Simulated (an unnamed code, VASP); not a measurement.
# What PBE and r²SCAN cost for MgCuAl2

The system is a crystal of composition MgCuAl2. A run at the r²SCAN level (8 atoms, 5×5×3 k mesh) needed 10 min in VASP, with 1 MPI rank on an Intel Xeon Platinum 8559C (Emerald Rapids).

Starting cell: 8 atoms, space group Cmcm, edges of 5.019, 5.019 and 7.050 Å, angles of 90°, 90° and 133.2°, 16.17 Å³ per atom. Relaxation of cell and atoms, computed with the unnamed code. Settings: plane waves to 420 eV with PAW; a 10×10×6 k mesh; no spin polarisation. PBE result: relaxed volume 16.63 Å³/atom, no gap.

Another cell: 8 atoms, space group Cmcm, edges of 5.126, 5.126 and 7.233 Å, angles of 90°, 90° and 133.2°, 17.32 Å³ per atom. Single point with forces, stress, populations and fields on a grid, run with VASP 6.6.1. Settings: plane waves to 660 eV with PAW (Al, Cu, Mg); a 5×5×3 k mesh; spin-polarised. r²SCAN took 10 min with 1 MPI rank on an Intel Xeon Platinum 8559C (Emerald Rapids). Result: no gap, pressure −5.5 GPa, largest force 0.142 eV/Å.

The time of r²SCAN includes a first step with PBE, which took 2.6 min.

Each step of the r²SCAN run was launched with `mpirun -np 1 vasp_std > vasp.out`.

Each time is the wall time of a single run on a shared host, where other jobs can slow it. The results hold for the settings shown, and need not be converged.
